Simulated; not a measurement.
# How long does r²SCAN take for C2H5AlGa?

C2H5AlGa has 9 atoms, and is taken here as neutral and with spin multiplicity 2. A run at the r²SCAN-D4/def2-SVP level (103 basis functions) finished in 4.2 s, on 2 threads of an Intel Xeon Platinum 8488C (Sapphire Rapids). Every run below took under a minute.

Neighbour distances include: Ga–Al 2.70 Å, Al–C 2.13 to 2.46 Å, C–C 1.30 Å, Al–H 1.55 to 1.65 Å. Single points, run with an electronic-structure code. Settings: unrestricted. Each one ran with 2 threads of an Intel Xeon Platinum 8488C (Sapphire Rapids).
- r²SCAN-D4 (def2-SVP, 103 functions; no search from other starts): 4.2 s; energy −2245.91233 hartree
- HF (STO-3G, 42 functions): 11 s; energy −2217.48922 hartree

No ratio is drawn from the two times, since the runs differ in settings. ⟨S²⟩ of the unrestricted determinant reaches 2.17, against 0.75 for a pure spin state.

The r²SCAN-D4/def2-SVP run was launched with `dft run input.yaml --threads 2 --pin off --max-ram 4350MiB --events-out events.jsonl --progress --plain --runs-dir runs`.

Each time is the wall time of a single run on a host shared with other jobs, which makes it rough. The times of the program are those of a development build of December 2026. Unless noted, its times include a search for a lower state from other starts. Results belong to these settings; their convergence is not shown here.
